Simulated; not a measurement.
Timings for C5H3BrOS: r²SCAN, CCSD(T) and more

C5H3BrOS (SMILES O=Cc1cscc1Br) has 11 atoms, and is taken here as neutral and with spin multiplicity 1. A run at the CCSD(T)/def2-SVP level (149 basis functions) took 2.3 min, on 2 threads of an AMD EPYC (Zen 3).

Neighbour distances include: C–Br 1.90 Å, C–S 1.71 to 1.73 Å, C–O 1.21 Å, C–C 1.37 to 1.48 Å. Single points, computed with an electronic-structure code. Hardware for each run: 2 threads of an AMD EPYC (Zen 3).

Method   Basis                       Energy (hartree)  Correlation energy (hartree)  Wall time  Notes
MP2      def2-TZVPP (318 functions)  −3237.43614       −1.46023                      1.9 min    20 frozen orbitals
CCSD(T)  def2-SVP (149 functions)    −3236.48318       −1.26775                      2.3 min    20 frozen orbitals

No ratio is drawn from the two times, since the runs differ in settings.

Another geometry was used too. Neighbour distances include: C–Br 1.88 Å, C–S 1.71 to 1.72 Å, C–O 1.20 Å, C–C 1.36 to 1.46 Å. Single point, run with an electronic-structure code. Settings: def2-SVP (149 functions); no search from other starts. r²SCAN-D4 took 5.4 s on 2 threads of an AMD EPYC (Zen 3). Result: energy −3239.07120 hartree, HOMO–LUMO gap 3.44 eV.

The CCSD(T)/def2-SVP run was launched with:
    dft run input.yaml --threads 2 --pin off --max-ram 5220MiB --events-out events.jsonl --progress --plain --runs-dir runs

Each time is the wall time of a single run on a host shared with other jobs, which makes it rough. The times of the program are those of a development build of December 2026. Unless noted, its times include a search for a lower state from other starts. Results belong to these settings; their convergence is not shown here.
